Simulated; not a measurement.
# C5H5ClF2Zr: results and run times by method

C5H5ClF2Zr has 14 atoms, and is taken here as neutral and with spin multiplicity 1. A run at the CCSD(T)/def2-TZVPP level (385 basis functions) needed 25 s, on one NVIDIA H100 GPU and 2 threads of an AMD EPYC 7R13 (Zen 3). Every run below took under a minute.

Neighbour distances include: Zr–Cl 2.37 Å, Zr–F 1.91 Å, Zr–C 2.51 to 2.52 Å, C–C 1.42 Å. Single points, run with an electronic-structure code. Settings: core potential. Hardware for each run: one NVIDIA H100 GPU and 2 threads of an AMD EPYC 7R13 (Zen 3).

| Method | Basis | Energy (hartree) | Correlation energy (hartree) | Wall time | Notes |
| --- | --- | --- | --- | --- | --- |
| PBE | def2-TZVP (324 functions) | −900.33015 | – | 6.5 s | unrestricted |
| r²SCAN | def2-TZVP (324 functions) | −900.75285 | – | 8.0 s | unrestricted |
| HF | def2-SVP (172 functions) | −896.98643 | – | 4.8 s | unrestricted |
| B3LYP | def2-TZVP (324 functions) | −900.97133 | – | 7.0 s | unrestricted |
| PBE0 | def2-TZVP (324 functions) | −900.35819 | – | 12 s | unrestricted |
| ωB97M-V | def2-TZVP (324 functions) | −900.71815 | – | 15 s | unrestricted |
| B2PLYP | def2-TZVP (324 functions) | −900.37565 | – | 8.5 s | 16 frozen orbitals; unrestricted |
| MP2 | def2-QZVPP (700 functions) | −899.40366 | −1.75144 | 9.5 s | 16 frozen orbitals |
| CCSD(T) | def2-TZVPP (385 functions) | −899.34108 | −1.72271 | 25 s | 16 frozen orbitals |

No ratio to PBE/def2-TZVP is drawn for the higher levels, because of different settings or searches for a lower state.

The CCSD(T)/def2-TZVPP run was launched with `dft run in.yaml --threads 2 --pin off --events-out ev --progress --plain --max-ram 34560MiB --backend cuda --devices 0, --max-vram 37GiB`.

Each time is the wall time of a single run on a host shared with other jobs, which makes it rough. Other jobs may have used the GPU too. The times of the program are those of a development build of December 2026. Unless noted, its times include a search for a lower state from other starts. The results hold for the settings shown, and need not be converged.
